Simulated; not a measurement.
# The cost of calculations on Al2H4O2F2

Al2H4O2F2 has 10 atoms, and is taken here with a charge of +1 and with spin multiplicity 2. A run at the ωB97/def2-mTZVPP level (160 basis functions) needed 19 s, on 4 threads of an Arm Neoverse V2.

Neighbour distances include: Al–Al 2.80 Å, Al–F 1.65 Å, Al–O 1.84 Å, Al–H 1.57 Å. Single points, run with an electronic-structure code. Settings: unrestricted. Each one ran with 4 threads of an Arm Neoverse V2.

| Method | Basis | Energy (hartree) | Wall time | Notes |
| --- | --- | --- | --- | --- |
| revPBE-D3(BJ)-ATM | 6-31G (70 functions) | −836.96012 | 8.0 s | also forces |
| ωB97 | def2-mTZVPP (160 functions) | −837.40318 | 19 s |  |

No ratio is drawn from the two times, since the runs differ in settings.

The ωB97/def2-mTZVPP run was launched with `dft run in.yaml --threads 4 --pin off --events-out ev --progress --plain --max-ram 10444MiB`.

Times are wall-clock times, each measured once on a host shared with other jobs, which makes it rough. The times of the program are those of a development build of December 2026. Unless noted, its times include a search for a lower state from other starts. Results belong to these settings; their convergence is not shown here.
